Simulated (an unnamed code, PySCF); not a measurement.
C5H7BF2O: results and run times by method

C5H7BF2O (SMILES FB(F)C=C1CCOC1) has 16 atoms, and is taken here as neutral and with spin multiplicity 1.

Neighbour distances include: C–O 1.41 Å, B–F 1.32 Å, C–C 1.34 to 1.53 Å, B–C 1.54 Å. Single points, computed with the unnamed code. Each one ran with 4 threads of an Arm Neoverse V1.

Method     Basis                     Energy (hartree)  Wall time  Notes
r²SCAN-D4  def2-SVP (161 functions)  −493.98305        2.3 s      no search from other starts
HF         STO-3G (52 functions)     −485.52125        0.24 s

No cost ratio is given, since the runs differ in settings.

Another geometry was used too. Neighbour distances include: B–F 1.32 Å, C–O 1.41 Å, C–C 1.34 to 1.53 Å, B–C 1.54 Å. NMR calculation with field gradients and fields on a grid, computed with PySCF 2.14.0 (with in-house routines). Settings: pcSseg-1 (188 functions); density fitting; PBE0. Result: mean C shielding 88.8 ppm, mean H shielding 27.56 ppm, HOMO–LUMO gap 6.15 eV.

The r²SCAN-D4/def2-SVP run was launched with:
    dft run input.yaml --threads 4 --pin off --max-ram 7830MiB --events-out events.jsonl --progress --plain --runs-dir runs

Times are wall-clock times, each measured once on a shared host, where other jobs can slow it. The times of the unnamed code are those of a development build of December 2026. Unless noted, its times include a search for a lower state from other starts. Results belong to these settings; their convergence is not shown here.
